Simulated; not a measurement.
Cu2Br2 at 11 levels of theory: results, times and hardware

Cu2Br2 has 4 atoms, and is taken here as neutral and with spin multiplicity 1. A run at the CCSD(T)/def2-SVP level (126 basis functions) took 6.5 s, on 4 threads of an Arm Neoverse V1, building on an earlier run. Every run below took under ten seconds.

Neighbour distances: Cu–Br 2.37 Å, Cu–Cu 2.28 Å. Single points, run with an electronic-structure code. Settings: no search from other starts. Each run used 4 threads of an Arm Neoverse V1.

Method        Basis                      Energy (hartree)  Correlation energy (hartree)  HOMO–LUMO gap (eV)  Wall time  Notes
PBE-D4        def2-TZVP (186 functions)  −8428.26730       –                             2.77                2.7 s      started from an earlier run
revPBE-D4     def2-TZVP (186 functions)  −8428.88464       –                             2.78                2.7 s      started from an earlier run
r²SCAN-D4     def2-TZVP (186 functions)  −8429.46915       –                             3.16                6.0 s      started from an earlier run
HF            6-31G (108 functions)      −8421.51545       –                             10.99               1.5 s
BHLYP-D4      def2-TZVP (186 functions)  −8429.39209       –                             7.50                6.0 s      started from an earlier run
CAM-B3LYP-D4  def2-TZVP (186 functions)  −8429.98322       –                             7.57                6.0 s      started from an earlier run
LC-ωPBE       def2-TZVP (186 functions)  −8428.39151       –                             9.93                4.1 s      started from an earlier run
B2PLYP        def2-TZVP (186 functions)  −8428.14967       –                             –                   8.5 s      36 frozen orbitals; started from an earlier run
MP2           def2-TZVP (186 functions)  −8424.27597       −1.40911                      –                   5.5 s      36 frozen orbitals; started from an earlier run
RPA@PBE       def2-TZVP (186 functions)  −8424.58936       −1.84793                      –                   6.0 s      36 frozen orbitals; started from an earlier run
CCSD(T)       def2-SVP (126 functions)   −8422.83178       −1.04822                      –                   6.5 s      36 frozen orbitals; started from an earlier run

No ratio to PBE-D4/def2-TZVP is drawn for the higher levels, because of different settings or a start from an earlier run.

The CCSD(T)/def2-SVP run was launched with:
    dft run in.yaml --threads 4 --pin off --events-out ev --progress --plain --max-ram 3916MiB

Times are wall-clock times, each measured once on a host shared with other jobs, which makes it rough. The program was a development build of December 2026, and later builds may differ in speed. Results belong to these settings; their convergence is not shown here.
